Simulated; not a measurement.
What PBE and r²SCAN cost for RuGe2Si4

The system is a crystal of composition RuGe2Si4. A run at the r²SCAN level (14 atoms, 6×6×4 k mesh) finished in 79 s, on 1 thread of an Arm Neoverse V2. Every run below took under five minutes.

Cell: 14 atoms, space group Cmcm, edges of 5.420, 5.420 and 7.743 Å, angles of 90°, 90° and 98.2°, 16.08 Å³ per atom. Single points with forces and stress, computed with an electronic-structure code. Settings: no spin polarisation. Each one ran with 1 thread of an Arm Neoverse V2.

Method  Basis        k mesh  Gap (eV)  Pressure (GPa)  Largest force (eV/Å)  Wall time
PBE     PAW, 420 eV  4×4×4   none      0.1             0.064                 21 s
r²SCAN  PAW, 500 eV  6×6×4   none      −2.9            0.259                 79 s

No ratio is drawn from the two times, since the runs differ in settings.

The r²SCAN run was launched with:
    dft run input.yaml --threads 1 --pin off --max-ram 2560MiB --backend cpu --events-out ev --progress --plain --runs-dir out

Times are wall-clock times, each measured once on a shared host, where other jobs can slow it. The program was a development build of December 2026, and later builds may differ in speed. Results belong to these settings; their convergence is not shown here.
